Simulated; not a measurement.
# C2H4N2O: results and run times by method

C2H4N2O has 9 atoms, and is taken here as neutral and with spin multiplicity 1. A run at the CCSD(T)/def2-TZVPP level (211 basis functions) finished in 2.4 min, on 2 threads of an Arm Neoverse V1.

Neighbour distances include: C–O 1.32 Å, C–N 1.29 to 1.49 Å, C–C 1.87 Å, O–H 0.97 Å. Single points, computed with an electronic-structure code. Hardware for each run: 2 threads of an Arm Neoverse V1.

| Method | Basis | Energy (hartree) | Correlation energy (hartree) | HOMO–LUMO gap (eV) | Dipole (D) | Wall time | Notes |
| --- | --- | --- | --- | --- | --- | --- | --- |
| BLYP-D4 | def2-TZVPP (211 functions) | −263.34826 | – | 5.56 | – | 2.7 s |  |
| revPBE-D4 | def2-TZVPP (211 functions) | −263.35771 | – | 5.73 | – | 2.8 s |  |
| B97M-V | def2-TZVPP (211 functions) | −263.36921 | – | 6.36 | – | 12 s |  |
| r²SCAN-D4 | def2-TZVPP (211 functions) | −263.26862 | – | 6.45 | 1.72 | 6.5 s | also forces |
| CAM-B3LYP-D4 | def2-TZVPP (211 functions) | −263.29962 | – | 10.17 | – | 4.1 s |  |
| HSE06-D4 | def2-TZVPP (211 functions) | −263.10698 | – | 7.24 | – | 3.7 s |  |
| PBE0-D4 | def2-TZVPP (211 functions) | −263.12019 | – | 8.01 | – | 3.4 s |  |
| B2PLYP | def2-TZVPP (211 functions) | −263.20750 | – | – | – | 7.5 s | 5 frozen orbitals |
| MP2 | def2-QZVPP (405 functions) | −262.92205 | −1.02566 | – | – | 37 s | 5 frozen orbitals |
| RPA@PBE | def2-TZVPP (211 functions) | −263.31364 | −1.48405 | – | – | 7.0 s | 5 frozen orbitals |
| CCSD(T) | def2-TZVPP (211 functions) | −262.90032 | −1.01586 | – | – | 2.4 min | 5 frozen orbitals |

At the same numerical settings on the same kind of machine, B2PLYP/def2-TZVPP took about 2.8 times as long as BLYP-D4/def2-TZVPP, RPA@PBE/def2-TZVPP about 2.6 times and CCSD(T)/def2-TZVPP about 54 times. No ratio to BLYP-D4/def2-TZVPP is drawn for r²SCAN-D4/def2-TZVPP or MP2/def2-QZVPP, since the runs differ in settings.

The CCSD(T)/def2-TZVPP run was launched with `dft run in.yaml --threads 2 --pin off --events-out ev --progress --plain --max-ram 4352MiB`.

Times are wall-clock times, each measured once on a shared host, where other jobs can slow it. The program was a development build of December 2026, and later builds may differ in speed. Unless noted, its times include a search for a lower state from other starts. The results hold for the settings shown, and need not be converged.
